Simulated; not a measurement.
# The cost of calculations on C2H6Cl4HfO

C2H6Cl4HfO has 14 atoms, and is taken here as neutral and with spin multiplicity 1. A run at the CCSD(T)/def2-SVP level (153 basis functions) finished in 65 s, on 8 threads of an Arm Neoverse V1. Every run below took under five minutes.

Neighbour distances: Hf–Cl 2.34 to 2.37 Å, Hf–O 2.36 Å, C–O 1.42 Å, C–H 1.10 Å. Single points, run with an electronic-structure code. Settings: core potential. Hardware for each run: 8 threads of an Arm Neoverse V1.

| Method | Basis | Energy (hartree) | Dipole (D) | Wall time | Notes |
| --- | --- | --- | --- | --- | --- |
| LDA | def2-TZVPP | −2036.97482 | 5.49 | 3.5 s | also forces |
| PBE-D4 | def2-TZVPP | −2043.40909 | 5.47 | 5.2 s | also forces |
| B97M-V | def2-TZVPP | −2043.84390 | 5.64 | 23 s | also forces |
| r²SCAN-D4 | def2-TZVPP | −2044.14961 | 5.71 | 10 s | also forces |
| B3LYP-D4 | def2-TZVPP | −2044.42769 | 5.72 | 12 s | also forces |
| PBE0-D4 | def2-TZVPP | −2043.53821 | 5.74 | 12 s | also forces |
| ωB97M-V | def2-TZVPP | −2044.09018 | 5.82 | 27 s | also forces |
| B2PLYP | def2-TZVPP | −2043.57895 | – | 16 s |  |
| MP2 | def2-TZVPP | −2041.71135 | – | 13 s |  |
| CCSD(T) | def2-SVP (153 functions) | −2040.55846 | – | 65 s |  |

On like hardware and at like settings, r²SCAN-D4/def2-TZVPP took about 2.0 times as long as PBE-D4/def2-TZVPP, and ωB97M-V/def2-TZVPP about 5.1 times. No ratio to PBE-D4/def2-TZVPP is drawn for B2PLYP/def2-TZVPP, MP2/def2-TZVPP or CCSD(T)/def2-SVP, since the runs differ in settings.

The CCSD(T)/def2-SVP run was launched with `dft run input.yaml --threads 8 --pin off --max-ram 18432MiB --backend cpu --events-out ev --progress --plain --runs-dir out`.

Each time is the wall time of a single run on a shared host, where other jobs can slow it. The times of the program are those of a development build of December 2026. Unless noted, its times include a search for a lower state from other starts. The results hold for the settings shown, and need not be converged.
